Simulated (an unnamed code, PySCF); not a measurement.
# The cost of calculations on C3H5FO2

C3H5FO2 (SMILES O=C(O)CCF) has 11 atoms, and is taken here as neutral and with spin multiplicity 1. A run at the CCSD(T)/def2-SVP level (109 basis functions) finished in 14 s in the unnamed code, on 2 threads of an Intel Xeon.

Neighbour distances include: C–F 1.38 Å, C–O 1.21 to 1.35 Å, C–C 1.51 to 1.52 Å, O–H 0.97 Å. Single points, run with the unnamed code. Hardware for each run: 2 threads of an Intel Xeon.

| Method | Basis | Energy (hartree) | Correlation energy (hartree) | Wall time | Notes |
| --- | --- | --- | --- | --- | --- |
| MP2 | def2-TZVPP (256 functions) | −367.06185 | −1.20741 | 8.1 s | 6 frozen orbitals |
| CCSD(T) | def2-SVP (109 functions) | −366.43047 | −1.01623 | 14 s | 6 frozen orbitals |

No ratio is drawn from the two times, since the runs differ in settings.

Another geometry was used too. Neighbour distances include: C–F 1.37 Å, C–O 1.20 to 1.34 Å, C–C 1.51 to 1.52 Å, O–H 0.97 Å. TDDFT calculation with polarisability and fields on a grid, run with PySCF 2.14.0 (with in-house routines). Settings: def2-SVPD (169 functions); density fitting; PBE0 (6 singlets and 2 triplets). Result: lowest singlet excitation 5.97 eV, HOMO–LUMO gap 8.35 eV.

Neighbour distances include: C–F 1.37 Å, C–O 1.20 to 1.34 Å, C–C 1.51 to 1.52 Å, O–H 0.97 Å. Single point, run with the unnamed code. Settings: def2-SVP (109 functions); no search from other starts. r²SCAN-D4 took 1.6 s on 2 threads of an Intel Xeon. Result: energy −367.16914 hartree.

The CCSD(T)/def2-SVP run was launched with `dft run input.yaml --threads 2 --pin off --max-ram 4350MiB --events-out events.jsonl --progress --plain --runs-dir runs`.

Times are wall-clock times, each measured once on a shared host, where other jobs can slow it. The unnamed code was a development build of December 2026, and later builds may differ in speed. Unless noted, its times include a search for a lower state from other starts. The results hold for the settings shown, and need not be converged.
